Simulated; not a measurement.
# How long does MP2 take for Ga2F6?

Ga2F6 has 8 atoms, and is taken here as neutral and with spin multiplicity 3, which need not be its ground state. A run at the MP2/def2-TZVP level (282 basis functions) finished in 23 s, on 4 threads of an Arm Neoverse V2, building on an earlier run. Every run below took under five minutes.

Neighbour distances: Ga–Ga 3.00 Å, Ga–F 1.73 to 2.01 Å. No bond of normal length joins Ga2F5 and F, which come within 2.23 Å. Single points, computed with an electronic-structure code. Settings: unrestricted; no search from other starts. Hardware for each run: 4 threads of an Arm Neoverse V2.

| Method | Basis | Energy (hartree) | Correlation energy (hartree) | Wall time | Notes |
| --- | --- | --- | --- | --- | --- |
| PBE-D4 | def2-TZVP (282 functions) | −4448.01419 | – | 8.5 s | started from an earlier run |
| r²SCAN-D4 | def2-TZVP (282 functions) | −4448.90534 | – | 43 s | started from an earlier run |
| HF | STO-3G (66 functions) | −4390.15149 | – | 3.6 s |  |
| LC-ωPBE | def2-TZVP (282 functions) | −4448.32467 | – | 23 s | started from an earlier run |
| PBE0-D4 | def2-TZVP (282 functions) | −4448.08179 | – | 70 s | started from an earlier run |
| r²SCANh-D4 | def2-TZVP (282 functions) | −4448.84922 | – | 90 s | started from an earlier run |
| MP2 | def2-TZVP (282 functions) | −4445.45249 | −1.87609 | 23 s | 24 frozen orbitals; started from an earlier run |

No ratio to PBE-D4/def2-TZVP is drawn for the higher levels, because of a start from an earlier run.

The MP2/def2-TZVP run was launched with `dft run in.yaml --threads 4 --pin off --events-out ev --progress --plain --max-ram 4787MiB`.

Times are wall-clock times, each measured once on a host shared with other jobs, which makes it rough. The program was a development build of December 2026, and later builds may differ in speed. Results belong to these settings; their convergence is not shown here.
